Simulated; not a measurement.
Timings for C4H7BF2Se: r²SCAN, CCSD(T) and more

C4H7BF2Se (SMILES CC=C(C[SeH])B(F)F) has 15 atoms, and is taken here as neutral and with spin multiplicity 1. A run at the CCSD(T)/def2-SVP level (165 basis functions) needed 81 s, on 4 threads of an Arm Neoverse V2. Every run below took under five minutes.

Neighbour distances include: C–Se 2.00 Å, B–F 1.33 Å, C–C 1.36 to 1.50 Å, B–C 1.55 Å. Single points, run with an electronic-structure code. Each run used 4 threads of an Arm Neoverse V2.

Method   Basis                       Energy (hartree)  Correlation energy (hartree)  Wall time  Notes
MP2      def2-TZVPP (363 functions)  −2780.75856       −1.52739                      13 s       16 frozen orbitals
CCSD(T)  def2-SVP (165 functions)    −2779.80587       −1.31974                      81 s       16 frozen orbitals

No cost ratio is given, since the runs differ in settings.

Another geometry was used too. Neighbour distances include: C–Se 1.99 Å, B–F 1.32 Å, C–C 1.35 to 1.49 Å, B–C 1.55 Å. Single point, computed with an electronic-structure code. Settings: def2-SVP (165 functions); no search from other starts. r²SCAN-D4 took 2.5 s on 4 threads of an Arm Neoverse V2. Result: energy −2782.06277 hartree.

The CCSD(T)/def2-SVP run was launched with:
    dft run input.yaml --threads 4 --pin off --max-ram 7830MiB --events-out events.jsonl --progress --plain --runs-dir runs

Times are wall-clock times, each measured once on a shared host, where other jobs can slow it. The program was a development build of December 2026, and later builds may differ in speed. Unless noted, its times include a search for a lower state from other starts. Results belong to these settings; their convergence is not shown here.
